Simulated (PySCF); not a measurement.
# H3Cl3: results and run times by method

H3Cl3 (SMILES Cl.Cl.Cl) has 6 atoms, and is taken here as neutral and with spin multiplicity 1. An NMR calculation at the PBE0/pcSseg-2 level (171 basis functions) needed 8.8 s in PySCF, on 1 thread of an Arm Neoverse V2. Every run below took under ten seconds.

Neighbour distances: Cl–H 1.31 Å. No bond of normal length joins HCl, HCl and HCl, which come within 2.32 Å. TDDFT calculation with polarisability, run with PySCF 2.14.0 (with in-house routines). Settings: def2-SVPD (105 functions); density fitting. CAM-B3LYP (6 singlets and 2 triplets) took 5.0 s on 1 thread of an Arm Neoverse V2. Result: lowest singlet excitation 8.30 eV, HOMO–LUMO gap 11.85 eV.

The geometry is the same as above. NMR calculation with field gradients, computed with PySCF 2.14.0 (with in-house routines). Settings: pcSseg-2 (171 functions); density fitting. PBE0 took 8.8 s on 1 thread of an Arm Neoverse V2. Result: mean H shielding 26.82 ppm, HOMO–LUMO gap 9.93 eV.

Each time is the wall time of a single run on a shared host, where other jobs can slow it. The results hold for the settings shown, and need not be converged.
